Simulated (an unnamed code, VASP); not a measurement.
InCl3 at 2 levels of theory: results, times and hardware

The system is a crystal of composition InCl3. A relaxation of cell and atoms at the r²SCAN+rVV10 level (8 atoms, 4×4×4 k mesh) finished in 33 s in the unnamed code, on 4 threads of an Arm Neoverse V1.

Starting cell: 8 atoms, space group R-3c, edges of 6.763 Å, angles of 55.2°, 24.29 Å³ per atom. Relaxation of cell and atoms, run with the unnamed code. Settings: plane waves to 500 eV with PAW; a 4×4×4 k mesh; no spin polarisation. r²SCAN+rVV10 took 33 s on 4 threads of an Arm Neoverse V1. Result: relaxed volume 24.06 Å³/atom, gap 2.67 eV.

The cell is the same as at the start above. Single point with forces, stress and fields on a grid, run with VASP 6.6.1. Settings: plane waves to 500 eV with PAW (Cl, In_d); a 4×4×4 k mesh; no spin polarisation; PBEsol with 1 MPI rank on an AMD EPYC (Zen 4). Result: gap 2.07 eV, pressure 0.0 GPa, largest force 0.006 eV/Å.

The r²SCAN+rVV10 run was launched with:
    dft run input.yaml --threads 4 --pin off --max-ram 4608MiB --backend cpu --events-out ev --progress --plain --runs-dir out

Times are wall-clock times, each measured once on a host shared with other jobs, which makes it rough. The unnamed code was a development build of December 2026, and later builds may differ in speed. Gaps are read on the k mesh, which can miss the band edges. The results hold for the settings shown, and need not be converged.
